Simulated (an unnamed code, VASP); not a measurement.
BSi7O15: results and run times by method

The system is a supercell of composition BSi7O15. A run at the HSE06 level (23 atoms, 1×1×1 shifted k mesh) needed 23 s in the unnamed code, on 8 threads of an Arm Neoverse V1, building on an earlier run.

Cell: 23 atoms, edges of 8.726, 8.726 and 7.186 Å, angles of 65.7°, 65.7° and 48.6°, 15.93 Å³ per atom. Single points with forces, run with the unnamed code. Settings: a 1×1×1 shifted k mesh; spin-polarised; total moment held.

Method  Basis                         Gap (eV)  Largest force (eV/Å)  Net moment (μB)  Wall time  Hardware                                            Notes
LDA     PAW (an earlier set), 420 eV  1.36      0.432                 1.00             2.4 s      8 threads, Arm Neoverse V1
PBE     PAW (an earlier set), 550 eV  1.87      0.031                 1.00             3.6 s      8 threads, Arm Neoverse V1
r²SCAN  PAW (an earlier set), 500 eV  2.73      0.427                 1.00             6.3 s      8 threads, Arm Neoverse V1
HSE06   PAW (an earlier set), 420 eV  3.31      0.528                 1.00             23 s       8 threads, Arm Neoverse V1                          started from an earlier run; also populations, field gradients and analysis of states
HSE06   PAW (an earlier set), 420 eV  3.31      0.528                 1.00             23 s       1 × NVIDIA H100 + 2 threads, AMD EPYC 7R13 (Zen 3)  started from an earlier run; also populations, field gradients and analysis of states

No ratio to PBE is drawn for r²SCAN, HSE06 (CPU) or HSE06 (GPU), since the runs differ in hardware or settings. The gap is 1.95 eV wider with HSE06 (CPU) than with LDA.

The cell is the same as above. Single points with forces, stress and populations, computed with VASP 6.6.1. Settings: a 1×1×1 shifted k mesh; spin-polarised; symmetry off; total moment held. Each run used 1 MPI rank on an AMD EPYC (Zen 5).

Method  Basis                   Pressure (GPa)  Largest force (eV/Å)  Net moment (μB)  Notes
PBE     PAW (B, O, Si), 520 eV  −0.4            0.052                 1.00
r²SCAN  PAW (B, O, Si), 580 eV  −4.4            0.402                 1.00
HSE06   PAW (B, O, Si), 520 eV  −4.9            0.517                 1.00             PRECFOCK = Fast; also field gradients

The HSE06 (unnamed code, CPU) run was launched with:
    dft run input.yaml --threads 8 --pin off --max-ram 18841MiB --backend cpu --events-out ev --progress --plain --runs-dir out

Each time is the wall time of a single run on a shared host, where other jobs can slow it. Other jobs may have used the GPU too. The times of the unnamed code are those of a development build of December 2026. With spin, its times can include a search for a lower state. Gaps lie between the cell's highest filled and lowest empty level on the k mesh. The 1×1×1 mesh is coarse, and a denser one would cost more. The results hold for the settings shown, and need not be converged.
